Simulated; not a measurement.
How long does CCSD(T) take for C4H9NO2?

C4H9NO2 (SMILES COCCC(N)=O) has 16 atoms, and is taken here as neutral and with spin multiplicity 1. A run at the CCSD(T)/def2-SVP level (143 basis functions) needed 33 s, on 4 threads of an Arm Neoverse V2. Every run below took under a minute.

Neighbour distances include: C–O 1.21 to 1.41 Å, C–N 1.36 Å, C–C 1.52 Å, N–H 1.01 Å. Single points, computed with an electronic-structure code. Each run used 4 threads of an Arm Neoverse V2.

Method   Basis                       Energy (hartree)  Correlation energy (hartree)  Wall time  Notes
MP2      def2-TZVPP (343 functions)  −362.39243        −1.35148                      8.4 s      7 frozen orbitals
CCSD(T)  def2-SVP (143 functions)    −361.80077        −1.17817                      33 s       7 frozen orbitals

No cost ratio is given, since the runs differ in settings.

Another geometry was used too. Neighbour distances include: C–O 1.21 to 1.41 Å, C–N 1.35 Å, C–C 1.53 Å, N–H 1.01 Å. Single point, run with an electronic-structure code. Settings: def2-SVP (143 functions); no search from other starts. r²SCAN-D4 took 1.9 s on 4 threads of an Arm Neoverse V2. Result: energy −362.57812 hartree.

The CCSD(T)/def2-SVP run was launched with:
    dft run input.yaml --threads 4 --pin off --max-ram 7830MiB --events-out events.jsonl --progress --plain --runs-dir runs

Times are wall-clock times, each measured once on a host shared with other jobs, which makes it rough. The times of the program are those of a development build of December 2026. Unless noted, its times include a search for a lower state from other starts. Results belong to these settings; their convergence is not shown here.
